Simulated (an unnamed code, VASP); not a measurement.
# Si31Se at 4 levels of theory: results, times and hardware

The system is a supercell of composition Si31Se.

Cell: 32 atoms, edges of 9.474 Å, angles of 109.5°, 20.46 Å³ per atom. Single points with forces, run with the unnamed code. Settings: a 1×1×1 shifted k mesh; no spin polarisation. Each one ran with one NVIDIA H100 GPU and 2 threads of an AMD EPYC 7R13 (Zen 3).

| Method | Basis | Gap (eV) | Largest force (eV/Å) | Wall time |
| --- | --- | --- | --- | --- |
| LDA | PAW (an earlier set), 420 eV | 0.85 | 0.022 | 2.0 s |
| PBE | PAW (an earlier set), 550 eV | 0.86 | 0.002 | 2.4 s |
| r²SCAN | PAW (an earlier set), 500 eV | 0.90 | 0.024 | 2.3 s |

No ratio to PBE is drawn for r²SCAN, since the runs differ in settings.

The cell is the same as above. Single points with forces and stress, computed with VASP 6.6.1. Settings: plane waves to 400 eV with PAW (Se, Si); no spin polarisation.

| Method | k mesh | Gap (eV) | Pressure (GPa) | Largest force (eV/Å) | Hardware | Notes |
| --- | --- | --- | --- | --- | --- | --- |
| PBE | 2×2×2 shifted | 0.61 | 0.4 | 0.163 | 1 MPI rank, Intel Xeon |  |
| HSE06 | 1×1×1 shifted | 1.14 | −0.7 | 0.034 | 1 MPI rank, virtual AMD Turin | PRECFOCK = Fast |

HSE06 includes a first step with PBE.

Another structure of this composition, at the start: 32 atoms, edges of 9.429 Å, angles of 109.5°, 20.16 Å³ per atom. Relaxation of the atoms, computed with the unnamed code. Further output: fields on a grid. Settings: plane waves to 500 eV with PAW; a 2×2×2 shifted k mesh; no spin polarisation. r²SCAN took 3.0 min on 8 threads of an AMD EPYC (Zen 3). Result: gap 0.67 eV.

Each step of the HSE06 run was launched with `mpirun -np 1 vasp_std > vasp.out`.

Each time is the wall time of a single run on a host shared with other jobs, which makes it rough. Other jobs may have used the GPU too. The times of the unnamed code are those of a development build of December 2026. Gaps lie between the cell's highest filled and lowest empty level on the k mesh. The 1×1×1 mesh is coarse, and a denser one would cost more. The results hold for the settings shown, and need not be converged.
